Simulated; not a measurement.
# CH2FSiZn at 3 levels of theory: results, times and hardware

CH2FSiZn (SMILES F[Si][CH2][Zn]) has 6 atoms, and is taken here as neutral and with spin multiplicity 2. A run at the CCSD(T)/def2-SVP level (87 basis functions) needed 21 s, on 2 threads of an Intel Xeon at 2.7 GHz.

Neighbour distances: Zn–C 2.04 Å, Si–F 1.65 Å, Si–C 1.85 Å, C–H 1.11 Å. Single points, run with an electronic-structure code. Settings: unrestricted. Each run used 2 threads of an Intel Xeon at 2.7 GHz.
- PBE0 (def2-TZVPD, 189 functions; also forces): 13 s; energy −2207.58341 hartree, dipole 2.59 D
- MP2 (def2-TZVPP, 196 functions; 12 frozen orbitals): 14 s; energy −2206.60532 hartree, correlation energy −1.33130 hartree
- CCSD(T) (def2-SVP, 87 functions; 12 frozen orbitals): 21 s; energy −2205.52836 hartree, correlation energy −0.77897 hartree

No ratio to PBE0/def2-TZVPD is drawn for MP2/def2-TZVPP or CCSD(T)/def2-SVP, since the runs differ in settings. ⟨S²⟩ of the unrestricted determinant reaches 0.92, against 0.75 for a pure spin state.

The CCSD(T)/def2-SVP run was launched with `dft run input.yaml --threads 2 --pin off --max-ram 4350MiB --events-out events.jsonl --progress --plain --runs-dir runs`.

Each time is the wall time of a single run on a shared host, where other jobs can slow it. The times of the program are those of a development build of December 2026. Unless noted, its times include a search for a lower state from other starts. Results belong to these settings; their convergence is not shown here.
